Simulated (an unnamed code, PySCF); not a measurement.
# Si4NH9: results and run times by method

Si4NH9 (SMILES N1[SiH2][SiH2][SiH2][SiH2]1) has 14 atoms, and is taken here as neutral and with spin multiplicity 1. A run at the CCSD(T)/def2-SVP level (131 basis functions) took 17 s in the unnamed code, on 2 threads of an Arm Neoverse V2.

Neighbour distances: Si–Si 2.36 Å, Si–N 1.76 Å, Si–H 1.49 Å, N–H 1.02 Å. Single points, computed with the unnamed code. Hardware for each run: 2 threads of an Arm Neoverse V2.

| Method | Basis | Energy (hartree) | Correlation energy (hartree) | HOMO–LUMO gap (eV) | Dipole (D) | Wall time | Notes |
| --- | --- | --- | --- | --- | --- | --- | --- |
| PBE0 | def2-SVPD (188 functions) | −1217.22968 | – | 6.76 | 0.64 | 9.9 s | also forces |
| MP2 | def2-TZVPP (325 functions) | −1216.23594 | −0.69939 | – | – | 14 s | 21 frozen orbitals |
| CCSD(T) | def2-SVP (131 functions) | −1215.71441 | −0.65803 | – | – | 17 s | 21 frozen orbitals |

No ratio to PBE0/def2-SVPD is drawn for MP2/def2-TZVPP or CCSD(T)/def2-SVP, since the runs differ in settings.

Another geometry was used too. Neighbour distances: Si–Si 2.35 to 2.36 Å, Si–N 1.75 Å, Si–H 1.50 Å, N–H 1.02 Å. NMR calculations, computed with PySCF 2.14.0 (with in-house routines). Settings: pcSseg-1 (158 functions); density fitting. Each one ran with 1 thread of an Arm Neoverse V1.

| Method | Mean H shielding (ppm) | HOMO–LUMO gap (eV) |
| --- | --- | --- |
| PBE | 27.34 | 4.72 |
| B3LYP | 27.75 | 6.45 |

Another geometry was used too. Neighbour distances: Si–Si 2.31 to 2.33 Å, Si–N 1.74 Å, Si–H 1.47 Å, N–H 1.01 Å. Single point, run with the unnamed code. Settings: def2-SVP (131 functions); no search from other starts. r²SCAN-D4 took 3.9 s on 2 threads of an Arm Neoverse V2. Result: energy −1217.62816 hartree, HOMO–LUMO gap 4.63 eV.

The CCSD(T)/def2-SVP run was launched with `dft run input.yaml --threads 2 --pin off --max-ram 4350MiB --events-out events.jsonl --progress --plain --runs-dir runs`.

Each time is the wall time of a single run on a host shared with other jobs, which makes it rough. The times of the unnamed code are those of a development build of December 2026. Unless noted, its times include a search for a lower state from other starts. The results hold for the settings shown, and need not be converged.
